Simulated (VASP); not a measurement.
AlC: results and run times by method

The system is a crystal of composition AlC. A run at the r²SCAN level (4 atoms, 18×18×4 k mesh) took 5.9 min in VASP, with 1 MPI rank on an Intel Xeon. Every run below took under ten minutes.

Cell: 4 atoms, space group P-3m1, edges of 2.564, 2.564 and 10.871 Å, angles of 90°, 90° and 120°, 15.47 Å³ per atom. Single points with forces and stress, run with VASP 6.6.1. Settings: an 18×18×4 k mesh; no spin polarisation. Each one ran with 1 MPI rank on an Intel Xeon.

Method  Basis                Gap (eV)  Pressure (GPa)  Largest force (eV/Å)  Wall time  Notes
PBE     PAW (Al, C), 600 eV  none      0.0             0.004                 88 s
r²SCAN  PAW (Al, C), 660 eV  none      −2.3            0.120                 5.9 min    also fields on a grid

No ratio is drawn from the two times, since the runs differ in settings. The time of r²SCAN includes a first step with PBE, which took 96 s.

Each step of the r²SCAN run was launched with:
    mpirun -np 1 vasp_std > vasp.out

Times are wall-clock times, each measured once on a shared host, where other jobs can slow it. The results hold for the settings shown, and need not be converged.
